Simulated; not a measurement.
# How long does HSE06 take for Ca5Mg3O8?

The system is a periodic cell of composition Ca5Mg3O8. A run at the HSE06 level (64 atoms, 1×1×1 shifted k mesh) finished in 29 s, on one NVIDIA H100 GPU and 2 threads of an AMD EPYC 7R13 (Zen 3). Every run below took under a minute.

Cell: 64 atoms, space group P1, edges of 9.142 Å, angles of 90°, 11.94 Å³ per atom. Single points with forces, populations and analysis of states, run with an electronic-structure code. Settings: a 1×1×1 shifted k mesh; no spin polarisation; symmetry off. Each one ran with one NVIDIA H100 GPU and 2 threads of an AMD EPYC 7R13 (Zen 3).
- r²SCAN (plane waves to 500 eV with PAW; also fields on a grid): 9.1 s; gap 4.93 eV, largest force 3.972 eV/Å
- HSE06 (plane waves to 420 eV with PAW): 29 s; gap 6.09 eV, largest force 3.933 eV/Å

No cost ratio is given, since the runs differ in settings. The forces show that the atoms are well away from equilibrium.

The HSE06 run was launched with `dft run in.yaml --threads 2 --pin off --max-ram 30400MiB --runs-dir r --events-out ev --progress --plain --backend cuda --devices 0, --max-vram 18GiB`.

Times are wall-clock times, each measured once on a shared host, where other jobs can slow it. Other jobs may have used the GPU too. The times of the program are those of a development build of December 2026. Gaps are read on the k mesh, which can miss the band edges. The results hold for the settings shown, and need not be converged.
